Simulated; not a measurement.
# C5H6O2: results and run times by method

C5H6O2 (SMILES CC(=O)CC=C=O) has 13 atoms, and is taken here as neutral and with spin multiplicity 1. A run at the CCSD(T)/def2-SVP level (128 basis functions) finished in 26 s, on 2 threads of an Intel Xeon at 2.7 GHz. Every run below took under a minute.

Neighbour distances: C–O 1.17 to 1.21 Å, C–C 1.32 to 1.52 Å, C–H 1.10 to 1.11 Å. Single points, run with an electronic-structure code. Each one ran with 2 threads of an Intel Xeon at 2.7 GHz.
- MP2 (def2-TZVPP, 301 functions; 7 frozen orbitals): 9.9 s; energy −343.91868 hartree, correlation energy −1.25761 hartree
- CCSD(T) (def2-SVP, 128 functions; 7 frozen orbitals): 26 s; energy −343.36758 hartree, correlation energy −1.10471 hartree

No cost ratio is given, since the runs differ in settings.

Another geometry was used too. Neighbour distances: C–O 1.16 to 1.20 Å, C–C 1.29 to 1.52 Å, C–H 1.08 to 1.10 Å. Single point, run with an electronic-structure code. Settings: def2-SVP (128 functions); no search from other starts. r²SCAN-D4 took 2.5 s on 2 threads of an Intel Xeon at 2.7 GHz. Result: energy −344.10737 hartree.

The CCSD(T)/def2-SVP run was launched with `dft run input.yaml --threads 2 --pin off --max-ram 4350MiB --events-out events.jsonl --progress --plain --runs-dir runs`.

Each time is the wall time of a single run on a shared host, where other jobs can slow it. The program was a development build of December 2026, and later builds may differ in speed. Unless noted, its times include a search for a lower state from other starts. The results hold for the settings shown, and need not be converged.
